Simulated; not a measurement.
# What r²SCAN and CCSD(T) cost for C2H5Br

C2H5Br (SMILES [CH2-][Br+]C) has 8 atoms, and is taken here as neutral and with spin multiplicity 1. A run at the CCSD(T)/def2-TZVP level (140 basis functions) took 47 s, on 1 thread of an Arm Neoverse V2. Every run below took under a minute.

Neighbour distances: C–Br 2.00 to 2.03 Å, C–H 1.09 to 1.10 Å. Single points, run with an electronic-structure code. Hardware for each run: 1 thread of an Arm Neoverse V2.
- PBE0 (def2-TZVPD, 176 functions; also forces): 6.3 s; energy −2652.86345 hartree, HOMO–LUMO gap 4.71 eV, dipole 2.96 D
- CCSD(T) (def2-TZVP, 140 functions; 11 frozen orbitals): 47 s; energy −2651.61979 hartree, correlation energy −0.68344 hartree

No cost ratio is given, since the runs differ in settings.

Another geometry was used too. Neighbour distances: C–Br 1.86 to 2.04 Å, C–H 1.08 to 1.09 Å. Single point, run with an electronic-structure code. Settings: def2-SVP (85 functions); no search from other starts. r²SCAN-D4 took 2.0 s on 1 thread of an Arm Neoverse V2. Result: energy −2652.79248 hartree.

The CCSD(T)/def2-TZVP run was launched with `dft run input.yaml --threads 1 --pin off --max-ram 2610MiB --events-out events.jsonl --progress --plain --runs-dir runs`.

Each time is the wall time of a single run on a host shared with other jobs, which makes it rough. The program was a development build of December 2026, and later builds may differ in speed. Unless noted, its times include a search for a lower state from other starts. The results hold for the settings shown, and need not be converged.
